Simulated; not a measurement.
# How long does CCSD(T) take for C2H6BFSi?

C2H6BFSi (SMILES FB1CC1[SiH3]) has 11 atoms, and is taken here as neutral and with spin multiplicity 1. A run at the CCSD(T)/def2-TZVPP level (250 basis functions) finished in 1.7 min, on 4 threads of an Arm Neoverse V2. Every run below took under five minutes.

Neighbour distances include: Si–C 1.85 Å, B–F 1.31 Å, C–C 1.60 Å, B–C 1.51 Å. Single points, computed with an electronic-structure code. Each one ran with 4 threads of an Arm Neoverse V2.

| Method | Basis | Energy (hartree) | Correlation energy (hartree) | HOMO–LUMO gap (eV) | Dipole (D) | Wall time | Notes |
| --- | --- | --- | --- | --- | --- | --- | --- |
| PBE-D4 | def2-TZVPP (250 functions) | −493.71075 | – | 4.52 | 1.05 | 2.2 s | also forces |
| r²SCAN-D4 | def2-TZVPP (250 functions) | −493.97205 | – | 5.16 | 1.08 | 4.1 s | also forces |
| B3LYP-D4 | def2-TZVPP (250 functions) | −494.14859 | – | 6.44 | 1.08 | 3.8 s | also forces |
| PBE0-D4 | def2-TZVPP (250 functions) | −493.75931 | – | 6.87 | – | 2.4 s |  |
| ωB97X-V | def2-TZVPP (250 functions) | −493.99878 | – | 11.50 | – | 6.0 s |  |
| B2PLYP | def2-TZVPP (250 functions) | −493.82865 | – | – | – | 4.2 s | 9 frozen orbitals |
| MP2 | def2-QZVPP (478 functions) | −493.26493 | −0.86107 | – | – | 17 s | 9 frozen orbitals |
| CCSD(T) | def2-TZVPP (250 functions) | −493.26062 | −0.87492 | – | – | 1.7 min | 9 frozen orbitals |

With matching settings and hardware, r²SCAN-D4/def2-TZVPP took about 1.8 times as long as PBE-D4/def2-TZVPP, and B3LYP-D4/def2-TZVPP about 1.7 times. No ratio to PBE-D4/def2-TZVPP is drawn for the other higher levels, since the runs differ in settings.

The CCSD(T)/def2-TZVPP run was launched with `dft run in.yaml --threads 4 --pin off --events-out ev --progress --plain --max-ram 10444MiB`.

Each time is the wall time of a single run on a host shared with other jobs, which makes it rough. The program was a development build of December 2026, and later builds may differ in speed. Unless noted, its times include a search for a lower state from other starts. The results hold for the settings shown, and need not be converged.
